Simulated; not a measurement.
# La2Pd2In: results and run times by method

The system is a crystal of composition La2Pd2In. A relaxation of cell and atoms at the r²SCAN level (10 atoms, 6×6×10 k mesh) needed 26 min, on 1 thread of an Arm Neoverse N1.

Starting cell: 10 atoms, space group P4/mbm, edges of 7.993, 7.993 and 3.946 Å, angles of 90°, 25.21 Å³ per atom. Relaxations of cell and atoms, run with an electronic-structure code. Settings: a 6×6×10 k mesh; no spin polarisation.

| Method | Basis | Relaxed volume (Å³/atom) | Gap (eV) | Wall time | Hardware |
| --- | --- | --- | --- | --- | --- |
| PBE | PAW, 420 eV | 25.20 | none | 5.4 min | 1 thread, Arm Neoverse V2 |
| r²SCAN | PAW, 500 eV | 24.86 | none | 26 min | 1 thread, Arm Neoverse N1 |

No cost ratio is given, since the runs differ in hardware and settings.

The r²SCAN run was launched with `dft run input.yaml --threads 1 --pin off --max-ram 2560MiB --backend cpu --events-out ev --progress --plain --runs-dir out`.

Times are wall-clock times, each measured once on a host shared with other jobs, which makes it rough. The times of the program are those of a development build of December 2026. The results hold for the settings shown, and need not be converged.
